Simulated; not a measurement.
MgHSe at 12 levels of theory: results, times and hardware

MgHSe has 3 atoms, and is taken here as neutral and with spin multiplicity 4, which need not be its ground state. A run at the CCSDT(Q)/cc-pVDZ level (50 basis functions) finished in 56 s, on 1 thread of an Arm Neoverse N1.

Neighbour distances: Mg–Se 2.43 Å, Mg–H 1.69 Å. Single points, computed with an electronic-structure code. Settings: unrestricted. Each one ran with 1 thread of an Arm Neoverse N1.

Method    Basis                   Energy (hartree)  Correlation energy (hartree)  Wall time  Notes
PBE       cc-pVDZ (50 functions)  −2601.55403       –                             33 s
r²SCAN    cc-pVDZ (50 functions)  −2601.99732       –                             87 s
HF        cc-pVDZ (50 functions)  −2599.87974       –                             5.0 s
B3LYP     cc-pVDZ (50 functions)  −2602.09602       –                             40 s
PBE0      cc-pVDZ (50 functions)  −2601.64495       –                             33 s
ωB97M-V   cc-pVDZ (50 functions)  −2601.88382       –                             31 s
PBE-QIDH  cc-pVDZ (50 functions)  −2601.17512       –                             12 s       19 frozen orbitals
MP2       6-31G (44 functions)    −2599.57905       −0.04209                      4.6 s      19 frozen orbitals
RPA@PBE   cc-pVDZ (50 functions)  −2600.11728       −0.28521                      33 s       19 frozen orbitals
CCSD(T)   cc-pVDZ (50 functions)  −2600.01903       −0.13928                      36 s       19 frozen orbitals
CCSDT     STO-3G (28 functions)   −2571.05735       −0.04066                      8.5 s      10 frozen orbitals
CCSDT(Q)  cc-pVDZ (50 functions)  −2600.02002       −0.14027                      56 s       19 frozen orbitals

No ratio to PBE/cc-pVDZ is drawn for the higher levels, because of different settings or searches for a lower state. CCSDT(Q)/cc-pVDZ lies 0.99 millihartree below CCSD(T)/cc-pVDZ.

The CCSDT(Q)/cc-pVDZ run was launched with:
    dft run in.yaml --threads 1 --pin off --events-out ev --progress --plain --max-ram 2393MiB

Each time is the wall time of a single run on a host shared with other jobs, which makes it rough. The program was a development build of December 2026, and later builds may differ in speed. Unless noted, its times include a search for a lower state from other starts. The results hold for the settings shown, and need not be converged.
